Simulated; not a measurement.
# Timings for CH5O2Sc: PBE-QIDH and PBE0

CH5O2Sc has 9 atoms, and is taken here with a charge of +1 and with spin multiplicity 2. A run at the PBE0/def2-TZVPD level (210 basis functions) needed 7.5 s, on 2 threads of an Intel Xeon Platinum 8488C (Sapphire Rapids). Every run below took under ten seconds.

Neighbour distances: Sc–O 1.85 Å, Sc–C 2.21 Å, O–H 0.96 Å, C–H 1.10 to 1.11 Å. Single point, computed with an electronic-structure code. Settings: def2-TZVPD (210 functions); unrestricted. PBE0 took 7.5 s on 2 threads of an Intel Xeon Platinum 8488C (Sapphire Rapids). Result: energy −951.74981 hartree.

Another geometry was used too. Neighbour distances: Sc–O 1.87 Å, Sc–C 2.20 Å, O–H 0.95 Å, C–H 1.10 Å. Single point with forces, run with an electronic-structure code. Settings: STO-3G (38 functions); unrestricted; density fitting. PBE-QIDH (8 frozen orbitals) took 3.0 s on 4 threads of an Arm Neoverse V1. Result: energy −941.21378 hartree.

The PBE0/def2-TZVPD run was launched with `dft run input.yaml --threads 2 --pin off --max-ram 5220MiB --events-out events.jsonl --progress --plain --runs-dir runs`.

Each time is the wall time of a single run on a shared host, where other jobs can slow it. The times of the program are those of a development build of December 2026. Unless noted, its times include a search for a lower state from other starts. The results hold for the settings shown, and need not be converged.
